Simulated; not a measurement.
CuGa64O96: results and run times by method

The system is a supercell of composition CuGa64O96 with a charge of +1 per cell. A run at the HSE06 level (161 atoms, 1×1×1 k mesh) finished in 45 s, on one NVIDIA H100 GPU and 4 threads of an AMD EPYC 7R13 (Zen 3).

Cell: 161 atoms, edges of 12.456, 12.333 and 11.754 Å, angles of 90°, 103.7° and 90°, 10.90 Å³ per atom. Single points with forces, computed with an electronic-structure code. Settings: no spin polarisation. Each run used one NVIDIA H100 GPU and 4 threads of an AMD EPYC 7R13 (Zen 3).

Method  Basis                         k mesh         Gap (eV)  Largest force (eV/Å)  Wall time
PBE     PAW (an earlier set), 420 eV  1×1×1 shifted  1.62      0.048                 9.3 s
r²SCAN  PAW (an earlier set), 500 eV  1×1×1          1.31      0.236                 7.8 s
HSE06   PAW (an earlier set), 420 eV  1×1×1          2.81      0.298                 45 s

No ratio to PBE is drawn for r²SCAN or HSE06, since the runs differ in settings.

Each time is the wall time of a single run on a host shared with other jobs, which makes it rough. Other jobs may have used the GPU too. The times of the program are those of a development build of December 2026. Gaps lie between the cell's highest filled and lowest empty level on the k mesh. Results belong to these settings; their convergence is not shown here.
